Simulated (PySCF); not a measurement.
# C8H9OP at 2 levels of theory: results, times and hardware

C8H9OP (SMILES CC#CP(C)c1ccoc1) has 19 atoms, and is taken here as neutral and with spin multiplicity 1. An NMR calculation at the PBE0/pcSseg-1 level (222 basis functions) took 42 s in PySCF, on 1 thread of an Arm Neoverse V2. Every run below took under a minute.

Neighbour distances: C–P 1.77 to 1.85 Å, C–O 1.35 Å, C–C 1.22 to 1.45 Å, C–H 1.09 to 1.10 Å. NMR calculations, computed with PySCF 2.14.0 (with in-house routines). Settings: pcSseg-1 (222 functions); density fitting. Each one ran with 1 thread of an Arm Neoverse V2.

| Method | Mean C shielding (ppm) | Mean H shielding (ppm) | HOMO–LUMO gap (eV) | Wall time | Notes |
| --- | --- | --- | --- | --- | --- |
| PBE | 87.8 | 27.71 | 4.44 | 53 s |  |
| PBE0 | 90.4 | 27.58 | 6.46 | 42 s | continuum solvent, chloroform |

No ratio is drawn from the two times, since the runs differ in settings.

Each time is the wall time of a single run on a shared host, where other jobs can slow it. The results hold for the settings shown, and need not be converged.
